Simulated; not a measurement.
# Timings for C3Si: PBE, CCSD(T) and more

C3Si has 4 atoms, and is taken here as neutral and with spin multiplicity 5, which need not be its ground state. A run at the CCSD(T)/def2-TZVPP level (135 basis functions) needed 8.0 s, on 4 threads of an Arm Neoverse V2, building on an earlier run. Every run below took under ten seconds.

Neighbour distances: Si–C 1.85 Å, C–C 1.38 to 1.73 Å. Single points, computed with an electronic-structure code. Settings: unrestricted; no search from other starts; started from an earlier run. Hardware for each run: 4 threads of an Arm Neoverse V2.

| Method | Basis | Energy (hartree) | Correlation energy (hartree) | Wall time | Notes |
| --- | --- | --- | --- | --- | --- |
| PBE-D4 | def2-TZVP (130 functions) | −403.19364 | – | 1.2 s |  |
| r²SCAN-D4 | def2-TZVP (130 functions) | −403.38974 | – | 2.8 s |  |
| HF | def2-TZVP (130 functions) | −402.22981 | – | 0.70 s |  |
| B3LYP-D4 | def2-TZVP (130 functions) | −403.48855 | – | 1.4 s |  |
| PBE0-D4 | def2-TZVP (130 functions) | −403.21281 | – | 1.4 s |  |
| r²SCANh-D4 | def2-TZVP (130 functions) | −403.37895 | – | 3.1 s |  |
| MP2 | def2-TZVP (130 functions) | −402.69705 | −0.46723 | 0.90 s | 8 frozen orbitals |
| RPA@PBE | def2-TZVP (130 functions) | −402.99165 | −0.81696 | 1.6 s | 8 frozen orbitals |
| CCSD(T) | def2-TZVPP (135 functions) | −402.76249 | −0.53255 | 8.0 s | 8 frozen orbitals |

No ratio to PBE-D4/def2-TZVP is drawn for the higher levels, because of different settings or a start from an earlier run. The T1 diagnostic reaches 0.053, so coupled cluster is less dependable here than usual.

The CCSD(T)/def2-TZVPP run was launched with `dft run in.yaml --threads 4 --pin off --events-out ev --progress --plain --max-ram 3916MiB`.

Each time is the wall time of a single run on a shared host, where other jobs can slow it. The program was a development build of December 2026, and later builds may differ in speed. Results belong to these settings; their convergence is not shown here.
